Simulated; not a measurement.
# ZnH2Te: results and run times by method

ZnH2Te has 4 atoms, and is taken here as neutral and with spin multiplicity 1. A run at the CCSD(T)/def2-TZVPP level (142 basis functions) finished in 15 s, on 2 threads of an Intel Xeon 6975P-C (Granite Rapids).

Neighbour distances: Zn–Te 2.35 Å, H–H 0.76 Å. No bond of normal length joins ZnTe and H2, which come within 2.24 Å. Single points, run with an electronic-structure code. Settings: def2-TZVPP (142 functions); core potential. Each one ran with 2 threads of an Intel Xeon 6975P-C (Granite Rapids).
- PBE-D4: 1.6 s; energy −2048.31544 hartree
- r²SCAN-D4: 3.6 s; energy −2048.67741 hartree
- B3LYP-D4: 1.6 s; energy −2048.74016 hartree
- PBE0-D4: 2.0 s; energy −2048.34880 hartree, HOMO–LUMO gap 2.72 eV
- ωB97M-V: 6.0 s; energy −2048.44918 hartree
- CCSD(T) (13 frozen orbitals): 15 s; energy −2046.87869 hartree, correlation energy −0.94651 hartree

With matching settings and hardware, r²SCAN-D4 took about 2.3 times as long as PBE-D4, ωB97M-V about 3.9 times and CCSD(T) about 9.4 times.

The CCSD(T) run was launched with `dft run in.yaml --threads 2 --pin off --events-out ev --progress --plain --max-ram 4352MiB`.

Each time is the wall time of a single run on a shared host, where other jobs can slow it. The program was a development build of December 2026, and later builds may differ in speed. Unless noted, its times include a search for a lower state from other starts. The results hold for the settings shown, and need not be converged.
